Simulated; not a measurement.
# What PBE and RPA@PBE cost for Al3B

Al3B has 4 atoms, and is taken here with a charge of −1 and with spin multiplicity 4, which need not be its ground state. A run at the RPA@PBE/def2-TZVPD level (166 basis functions) took 3.3 s, on 4 threads of an Arm Neoverse V1, building on an earlier run. Every run below took under ten seconds.

Neighbour distances: Al–Al 2.71 Å, Al–B 2.05 to 2.12 Å. Single points, run with an electronic-structure code. Settings: unrestricted; no search from other starts. Each one ran with 4 threads of an Arm Neoverse V1.

| Method | Basis | Energy (hartree) | Correlation energy (hartree) | Wall time | Notes |
| --- | --- | --- | --- | --- | --- |
| BLYP-D4 | def2-TZVPD (166 functions) | −752.11894 | – | 2.9 s | started from an earlier run |
| PBE-D4 | def2-TZVPD (166 functions) | −751.68106 | – | 2.5 s | started from an earlier run |
| B97M-V | def2-TZVPD (166 functions) | −751.94091 | – | 8.5 s | started from an earlier run |
| r²SCAN-D4 | def2-TZVPD (166 functions) | −752.01501 | – | 6.0 s | started from an earlier run |
| HF | STO-3G (32 functions) | −740.84136 | – | 0.20 s |  |
| PBE0-D4 | def2-TZVPD (166 functions) | −751.73782 | – | 3.3 s | started from an earlier run |
| r²SCANh-D4 | def2-TZVPD (166 functions) | −752.00590 | – | 7.0 s | started from an earlier run |
| B2PLYP | def2-TZVPD (166 functions) | −751.72227 | – | 7.0 s | 16 frozen orbitals; started from an earlier run |
| MP2 | def2-TZVPD (166 functions) | −750.64632 | −0.28244 | 2.9 s | 16 frozen orbitals; started from an earlier run |
| RPA@PBE | def2-TZVPD (166 functions) | −750.88044 | −0.56080 | 3.3 s | 16 frozen orbitals; started from an earlier run |

No ratio to PBE-D4/def2-TZVPD is drawn for the higher levels, because of a start from an earlier run. The highest filled level lies above zero in at least one run, where the extra charge is then held only by the finite basis. ⟨S²⟩ of the unrestricted determinant reaches 4.09, against 3.75 for a pure spin state.

The RPA@PBE/def2-TZVPD run was launched with `dft run in.yaml --threads 4 --pin off --events-out ev --progress --plain --max-ram 3916MiB`.

Times are wall-clock times, each measured once on a host shared with other jobs, which makes it rough. The times of the program are those of a development build of December 2026. Results belong to these settings; their convergence is not shown here.
